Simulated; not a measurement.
# Ge2H4 at 11 levels of theory: results, times and hardware

Ge2H4 has 6 atoms, and is taken here as neutral and with spin multiplicity 5, which need not be its ground state. A run at the CCSDT(Q)/cc-pVDZ level (74 basis functions) finished in 97 s, on 1 thread of an Arm Neoverse V2. Every run below took under five minutes.

Neighbour distances: Ge–Ge 2.46 Å, Ge–H 1.55 Å. Single points, run with an electronic-structure code. Settings: cc-pVDZ (74 functions). Each run used 1 thread of an Arm Neoverse V2.

| Method | Energy (hartree) | Correlation energy (hartree) | Wall time | Notes |
| --- | --- | --- | --- | --- |
| PBE | −4155.38804 | – | 32 s | unrestricted |
| r²SCAN | −4156.00473 | – | 56 s | unrestricted |
| HF | −4152.70117 | – | 6.5 s | unrestricted |
| B3LYP | −4156.11615 | – | 28 s | unrestricted |
| PBE0 | −4155.49883 | – | 15 s | unrestricted |
| ωB97M-V | −4155.76846 | – | 58 s | unrestricted |
| PBE-QIDH | −4154.71397 | – | 13 s | 28 frozen orbitals; unrestricted |
| RPA@PBE | −4153.00658 | −0.35581 | 56 s | 28 frozen orbitals; unrestricted |
| SC-NEVPT2(12,11) | −4152.86106 | – | 29 s | frozen core; restricted open-shell |
| CCSD(T) | −4152.90188 | −0.20071 | 31 s | 28 frozen orbitals; unrestricted |
| CCSDT(Q) | −4152.90463 | −0.20345 | 97 s | 28 frozen orbitals; unrestricted |

No ratio to PBE is drawn for the higher levels, because of different settings or searches for a lower state. CCSDT(Q) lies 2.75 millihartree below CCSD(T).

The CCSDT(Q) run was launched with `dft run in.yaml --threads 1 --pin off --events-out ev --progress --plain --max-ram 2393MiB`.

Times are wall-clock times, each measured once on a shared host, where other jobs can slow it. The times of the program are those of a development build of December 2026. Unless noted, its times include a search for a lower state from other starts. Results belong to these settings; their convergence is not shown here.
